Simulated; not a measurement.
# C12H9NO2Te at 2 levels of theory: results, times and hardware

C12H9NO2Te (SMILES COc1cc2c(cn1)[te]c1cc(O)ccc12) has 25 atoms, and is taken here as neutral and with spin multiplicity 1. A run at the r²SCAN-D4/def2-SVP level (281 basis functions) finished in 5.7 s, on 8 threads of an Intel Xeon Platinum 8259CL (Cascade Lake).

Neighbour distances include: C–Te 2.10 Å, C–O 1.35 to 1.41 Å, C–N 1.32 to 1.33 Å, C–C 1.38 to 1.45 Å. Single points, run with an electronic-structure code. Hardware for each run: 8 threads of an Intel Xeon Platinum 8259CL (Cascade Lake).
- r²SCAN-D4 (def2-SVP, 281 functions; no search from other starts; core potential): 5.7 s; energy −935.17371 hartree, HOMO–LUMO gap 3.10 eV
- HF (STO-3G, 111 functions): 2.3 s; energy −7202.66589 hartree

No cost ratio is given, since the runs differ in settings.

The r²SCAN-D4/def2-SVP run was launched with `dft run input.yaml --threads 8 --pin off --max-ram 13920MiB --events-out events.jsonl --progress --plain --runs-dir runs`.

Each time is the wall time of a single run on a host shared with other jobs, which makes it rough. The times of the program are those of a development build of December 2026. Unless noted, its times include a search for a lower state from other starts. Results belong to these settings; their convergence is not shown here.
